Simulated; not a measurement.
# The cost of calculations on CoS2

CoS2 has 3 atoms, and is taken here with a charge of −1 and with spin multiplicity 3, which need not be its ground state. A run at the RPA@PBE/def2-TZVPD level (140 basis functions) finished in 3.6 s, on 4 threads of an Arm Neoverse V2, building on an earlier run. Every run below took under a minute.

Neighbour distances: Co–S 2.23 Å, S–S 2.12 Å. Single points, computed with an electronic-structure code. Settings: def2-TZVPD (140 functions); unrestricted; no search from other starts; started from an earlier run. Each run used 4 threads of an Arm Neoverse V2.

| Method | Energy (hartree) | Correlation energy (hartree) | Wall time | Notes |
| --- | --- | --- | --- | --- |
| BLYP-D4 | −2179.35998 | – | 4.7 s |  |
| PBE-D4 | −2178.70474 | – | 4.4 s |  |
| r²SCAN-D4 | −2179.19367 | – | 13 s |  |
| HF | −2176.54233 | – | 4.4 s |  |
| HSE06-D4 | −2178.72637 | – | 7.5 s |  |
| PBE0-D4 | −2178.74612 | – | 8.0 s |  |
| ωB97X-V | −2178.96446 | – | 28 s |  |
| RPA@PBE | −2177.73835 | −1.43959 | 3.6 s | 15 frozen orbitals |

No ratio to PBE-D4 is drawn for the higher levels, because of a start from an earlier run. The highest filled level lies above zero in at least one run, where the extra charge is then held only by the finite basis. ⟨S²⟩ of the unrestricted determinant reaches 3.02, against 2.00 for a pure spin state.

The RPA@PBE run was launched with `dft run in.yaml --threads 4 --pin off --events-out ev --progress --plain --max-ram 3916MiB`.

Times are wall-clock times, each measured once on a host shared with other jobs, which makes it rough. The times of the program are those of a development build of December 2026. The results hold for the settings shown, and need not be converged.
